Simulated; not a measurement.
# GaP2H at 11 levels of theory: results, times and hardware

GaP2H has 4 atoms, and is taken here as neutral and with spin multiplicity 1. A run at the CCSDT(Q)/cc-pVDZ level (68 basis functions) took 18 s, on 1 thread of an Arm Neoverse V2. Every run below took under a minute.

Neighbour distances: Ga–P 2.31 Å, P–P 2.10 Å, P–H 1.43 Å. Single points, computed with an electronic-structure code. Settings: cc-pVDZ (68 functions). Each run used 1 thread of an Arm Neoverse V2.

| Method | Energy (hartree) | Correlation energy (hartree) | Dipole (D) | Wall time | Notes |
| --- | --- | --- | --- | --- | --- |
| BLYP | −2608.18215 | – | – | 14 s | unrestricted |
| PBE | −2607.50390 | – | – | 13 s | unrestricted |
| r²SCAN | −2608.03583 | – | 0.15 | 53 s | unrestricted; also forces |
| HF | −2605.26009 | – | – | 13 s | unrestricted |
| B3LYP | −2608.19292 | – | – | 12 s | unrestricted |
| r²SCAN0 | −2607.99831 | – | – | 57 s | unrestricted |
| ωB97M-V | −2607.96275 | – | 0.27 | 26 s | unrestricted; also forces |
| B2PLYP | −2607.42314 | – | – | 19 s | 24 frozen orbitals; unrestricted |
| RPA@PBE | −2605.70328 | −0.49144 | – | 26 s | 24 frozen orbitals; unrestricted |
| CCSD(T) | −2605.57893 | −0.32986 | – | 5.5 s | 24 frozen orbitals; also forces |
| CCSDT(Q) | −2605.58165 | −0.33258 | – | 18 s | 24 frozen orbitals |

No ratio to PBE is drawn for the higher levels, because of different settings or searches for a lower state. ⟨S²⟩ of the unrestricted determinant reaches 0.61, against 0.00 for a pure spin state. CCSDT(Q) lies 2.72 millihartree below CCSD(T).

The CCSDT(Q) run was launched with `dft run in.yaml --threads 1 --pin off --events-out ev --progress --plain --max-ram 2393MiB`.

Each time is the wall time of a single run on a shared host, where other jobs can slow it. The program was a development build of December 2026, and later builds may differ in speed. Unless noted, its times include a search for a lower state from other starts. Results belong to these settings; their convergence is not shown here.
